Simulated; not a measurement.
ZnBH3O at 2 levels of theory: results, times and hardware

ZnBH3O has 6 atoms, and is taken here as neutral and with spin multiplicity 1. A geometry optimisation at the PBE0-D4/def2-TZVP level (128 basis functions) finished in 35 s, on 2 threads of an Intel Xeon Platinum 8259CL (Cascade Lake). Every run below took under a minute.

Neighbour distances at the start: Zn–O 2.33 Å, Zn–B 2.15 Å, O–H 0.98 to 1.01 Å, B–H 1.24 Å. Geometry optimisation, computed with an electronic-structure code. Settings: def2-TZVP (128 functions). PBE0-D4 took 35 s on 2 threads of an Intel Xeon Platinum 8259CL (Cascade Lake). Result: energy −1880.81040 hartree, dipole 1.54 D.

Neighbour distances at the start: Zn–O 1.78 Å, Zn–B 2.04 Å, O–H 0.96 to 0.97 Å, B–H 1.20 Å. Geometry optimisation, computed with an electronic-structure code. Settings: def2-SVP (74 functions). PBE-D4 took 24 s on 2 threads of an Intel Xeon Platinum 8259CL (Cascade Lake). Result: energy −1880.39909 hartree, dipole 1.98 D.

The PBE0-D4/def2-TZVP run was launched with:
    dft run in.yaml --threads 2 --pin off --events-out ev --progress --plain --max-ram 4352MiB

Each time is the wall time of a single run on a host shared with other jobs, which makes it rough. The program was a development build of December 2026, and later builds may differ in speed. Unless noted, its times include a search for a lower state from other starts. The results hold for the settings shown, and need not be converged.
